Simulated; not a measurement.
# What r²SCAN and CCSD(T) cost for BSiHS

BSiHS (SMILES B1[Si-]=[S+]1) has 4 atoms, and is taken here as neutral and with spin multiplicity 1. A run at the CCSD(T)/def2-TZVPP level (129 basis functions) took 6.6 s, on 1 thread of an Intel Xeon 6975P-C (Granite Rapids). Every run below took under ten seconds.

Neighbour distances: Si–S 2.18 Å, B–S 1.77 Å, B–Si 1.97 Å, B–H 1.19 Å. Single points, computed with an electronic-structure code. Each run used 1 thread of an Intel Xeon 6975P-C (Granite Rapids).

| Method | Basis | Energy (hartree) | Correlation energy (hartree) | HOMO–LUMO gap (eV) | Dipole (D) | Wall time | Notes |
| --- | --- | --- | --- | --- | --- | --- | --- |
| PBE0 | def2-TZVPD (135 functions) | −712.84902 | – | 3.67 | 0.36 | 2.9 s | also forces |
| CCSD(T) | def2-TZVPP (129 functions) | −712.15483 | −0.41738 | – | – | 6.6 s | 11 frozen orbitals |

No ratio is drawn from the two times, since the runs differ in settings.

Another geometry was used too. Neighbour distances: Si–S 2.29 Å, B–S 1.76 Å, B–Si 1.94 Å, B–H 1.17 Å. Single point, computed with an electronic-structure code. Settings: def2-SVP (55 functions); no search from other starts. r²SCAN-D4 took 1.3 s on 1 thread of an Intel Xeon 6975P-C (Granite Rapids). Result: energy −712.80633 hartree, HOMO–LUMO gap 2.04 eV.

The CCSD(T)/def2-TZVPP run was launched with `dft run input.yaml --threads 1 --pin off --max-ram 2610MiB --events-out events.jsonl --progress --plain --runs-dir runs`.

Times are wall-clock times, each measured once on a host shared with other jobs, which makes it rough. The program was a development build of December 2026, and later builds may differ in speed. Unless noted, its times include a search for a lower state from other starts. The results hold for the settings shown, and need not be converged.
